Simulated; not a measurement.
# How long does CCSD(T) take for C5H6GeOS?

C5H6GeOS (SMILES O=Cc1cs[c]([GeH3])c1) has 14 atoms, and is taken here as neutral and with spin multiplicity 1. A run at the CCSD(T)/def2-SVP level (164 basis functions) finished in 1.8 min, on 2 threads of an Arm Neoverse V2. Every run below took under five minutes.

Neighbour distances include: Ge–C 1.95 Å, C–S 1.72 to 1.75 Å, C–O 1.21 Å, C–C 1.37 to 1.47 Å. Single points, computed with an electronic-structure code. Each run used 2 threads of an Arm Neoverse V2.

| Method | Basis | Energy (hartree) | Correlation energy (hartree) | Wall time | Notes |
| --- | --- | --- | --- | --- | --- |
| MP2 | def2-TZVPP (360 functions) | −2742.12655 | −1.44840 | 23 s | 20 frozen orbitals |
| CCSD(T) | def2-SVP (164 functions) | −2741.25544 | −1.28505 | 1.8 min | 20 frozen orbitals |

No cost ratio is given, since the runs differ in settings.

Another geometry was used too. Neighbour distances include: Ge–C 1.93 Å, C–S 1.70 to 1.74 Å, C–O 1.21 Å, C–C 1.36 to 1.46 Å. Single point, computed with an electronic-structure code. Settings: def2-SVP (164 functions); no search from other starts. r²SCAN-D4 took 4.5 s on 2 threads of an Arm Neoverse V2. Result: energy −2743.77301 hartree, HOMO–LUMO gap 3.67 eV.

The CCSD(T)/def2-SVP run was launched with `dft run input.yaml --threads 2 --pin off --max-ram 5220MiB --events-out events.jsonl --progress --plain --runs-dir runs`.

Each time is the wall time of a single run on a shared host, where other jobs can slow it. The program was a development build of December 2026, and later builds may differ in speed. Unless noted, its times include a search for a lower state from other starts. Results belong to these settings; their convergence is not shown here.
